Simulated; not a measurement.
How long does r²SCAN take for C3H5Zn?

C3H5Zn (SMILES [Zn][CH]1CC1) has 9 atoms, and is taken here as neutral and with spin multiplicity 2. A run at the r²SCAN-D4/def2-SVP level (98 basis functions) took 5.7 s, on 2 threads of an Intel Xeon at 2.5 GHz (Skylake/Cascade Lake). Every run below took under a minute.

Neighbour distances: Zn–C 2.17 Å, C–C 1.50 Å, C–H 1.08 to 1.09 Å. Single points, computed with an electronic-structure code. Settings: unrestricted. Hardware for each run: 2 threads of an Intel Xeon at 2.5 GHz (Skylake/Cascade Lake).

Method     Basis                    Energy (hartree)  Wall time  Notes
r²SCAN-D4  def2-SVP (98 functions)  −1896.20012       5.7 s      no search from other starts
HF         STO-3G (38 functions)    −1872.52378       11 s

No cost ratio is given, since the runs differ in settings. ⟨S²⟩ of the unrestricted determinant reaches 1.75, against 0.75 for a pure spin state.

The r²SCAN-D4/def2-SVP run was launched with:
    dft run input.yaml --threads 2 --pin off --max-ram 4350MiB --events-out events.jsonl --progress --plain --runs-dir runs

Times are wall-clock times, each measured once on a host shared with other jobs, which makes it rough. The program was a development build of December 2026, and later builds may differ in speed. Unless noted, its times include a search for a lower state from other starts. Results belong to these settings; their convergence is not shown here.
